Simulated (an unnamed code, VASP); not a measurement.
# How long does r²SCAN take for ZrO2?

The system is a periodic cell of composition ZrO2. A run at the r²SCAN level (48 atoms, 1×1×2 k mesh) needed 8.9 s in the unnamed code, on 8 threads of an Arm Neoverse V1.

Cell: 48 atoms, space group P4_2/nmc, edges of 10.241, 10.241 and 5.284 Å, angles of 90°, 11.55 Å³ per atom. Single points with forces, computed with the unnamed code. Settings: plane waves to 500 eV with PAW (an earlier set); a 1×1×2 k mesh; no spin polarisation.

| Method | Gap (eV) | Largest force (eV/Å) | Wall time | Hardware |
| --- | --- | --- | --- | --- |
| r²SCAN | 4.57 | 0.044 | 8.9 s | 8 threads, Arm Neoverse V1 |
| r²SCAN | 4.57 | 0.044 | 2.0 s | 1 × NVIDIA H100 + 4 threads, AMD EPYC 7R13 (Zen 3) |

No ratio is drawn from the two times, since the runs differ in hardware and settings.

Another cell: 48 atoms, space group P4_2/nmc, edges of 8.964 Å, angles of 107.8°, 110.3° and 110.3°, 11.54 Å³ per atom. Single point with forces and stress, run with VASP 6.6.1. Settings: plane waves to 600 eV with PAW (O, Zr_sv); a 2×2×2 shifted k mesh; no spin polarisation. PBE result: gap 4.21 eV, pressure 0.1 GPa, largest force 0.020 eV/Å.

The r²SCAN (CPU) run was launched with `dft run input.yaml --threads 8 --pin off --max-ram 19783MiB --backend cpu --events-out ev --progress --plain --runs-dir out`.

Times are wall-clock times, each measured once on a shared host, where other jobs can slow it. Other jobs may have used the GPU too. The unnamed code was a development build of December 2026, and later builds may differ in speed. Gaps are read on the k mesh, which can miss the band edges. The results hold for the settings shown, and need not be converged.
